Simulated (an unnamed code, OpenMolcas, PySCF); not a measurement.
How long does CCSD(T) take for SiH2F?

SiH2F has 4 atoms, and is taken here as neutral and with spin multiplicity 2. A run at the CCSD(T)/def2-TZVPP level (101 basis functions) took 2.9 s in the unnamed code, on one NVIDIA H100 GPU and 2 threads of an AMD EPYC 7R13 (Zen 3).

Neighbour distances: Si–F 1.72 Å, Si–H 1.53 Å. Single points, computed with the unnamed code. Settings: STO-3G (16 functions); unrestricted. Each run used 1 thread of an Arm Neoverse V2.

Method    Energy (hartree)  Correlation energy (hartree)  Wall time  Notes
PBE       −385.39418        –                             1.1 s
revPBE    −385.56936        –                             1.1 s
r²SCAN    −385.60729        –                             2.9 s
HF        −384.72874        –                             0.08 s
B3LYP     −385.65129        –                             1.1 s
HSE06     −385.44089        –                             1.5 s
r²SCAN0   −385.60214        –                             2.8 s
B2PLYP    −385.39313        –                             1.2 s      6 frozen orbitals
MP2       −384.78090        −0.05216                      0.08 s     6 frozen orbitals
RPA@PBE   −384.85775        −0.16111                      1.2 s      6 frozen orbitals
CCSD(T)   −384.80684        −0.07810                      0.14 s     6 frozen orbitals
CCSDT     −384.80795        −0.07922                      0.34 s     6 frozen orbitals
CCSDT(Q)  −384.80805        −0.07932                      0.50 s     6 frozen orbitals
CCSDTQ    −384.80795        −0.07922                      20 s       6 frozen orbitals
full CI   −384.80794        –                             0.26 s     6 frozen orbitals

No ratio to PBE is drawn for the higher levels, because of different settings or searches for a lower state. CCSDTQ lies 1.11 millihartree below CCSD(T).

The geometry is the same as above. Single points, computed with PySCF 2.14.0. Settings: STO-3G (16 functions); unrestricted. Each run used 1 thread of an Arm Neoverse V2.

Method   Energy (hartree)  Correlation energy (hartree)  Dipole (D)  Notes
PBE      −385.39418        –                             0.85
r²SCAN   −385.60729        –                             1.09
PBE0     −385.45046        –                             1.18
B2PLYP   −385.39313        –                             –           6 frozen orbitals
MP2      −384.78090        −0.05216                      –           6 frozen orbitals
CISD     −384.80236        −0.07362                      –           6 frozen orbitals
CCSD(T)  −384.80684        −0.07810                      –           6 frozen orbitals
CCSDT    −384.80795        −0.07922                      –           6 frozen orbitals

No ratio to PBE is drawn for the higher levels, because of a very short run. CCSDT lies 1.11 millihartree below CCSD(T).

Another geometry was used too. Neighbour distances: Si–F 1.62 Å, Si–H 1.45 Å. Single points, run with OpenMolcas 26.06. Settings: STO-3G (16 functions); unrestricted. Each one ran with 1 thread of an Arm Neoverse V2.

Method  Energy (hartree)  Dipole (D)
PBE     −385.39498        0.42
r²SCAN  −385.61263        0.65
HF      −384.75005        1.53
PBE0    −385.45855        0.75

Another geometry was used too. Neighbour distances: Si–F 1.60 Å, Si–H 1.46 Å. Single points, run with the unnamed code. Settings: unrestricted.

Method   Basis                       Energy (hartree)  Correlation energy (hartree)  Wall time  Hardware                                            Notes
PBE      cc-pVDZ (42 functions)      −390.24991        –                             1.4 s      1 thread, Arm Neoverse N1
CCSD(T)  def2-TZVPP (101 functions)  −389.96747        −0.39110                      2.9 s      1 × NVIDIA H100 + 2 threads, AMD EPYC 7R13 (Zen 3)  6 frozen orbitals

No cost ratio is given, since the runs differ in hardware and settings.

The CCSD(T)/def2-TZVPP run was launched with:
    dft run in.yaml --threads 2 --pin off --events-out ev --progress --plain --max-ram 23808MiB --backend cuda --devices 0, --max-vram 18GiB

Times are wall-clock times, each measured once on a host shared with other jobs, which makes it rough. Other jobs may have used the GPU too. The unnamed code was a development build of December 2026, and later builds may differ in speed. Unless noted, its times include a search for a lower state from other starts. Results belong to these settings; their convergence is not shown here.
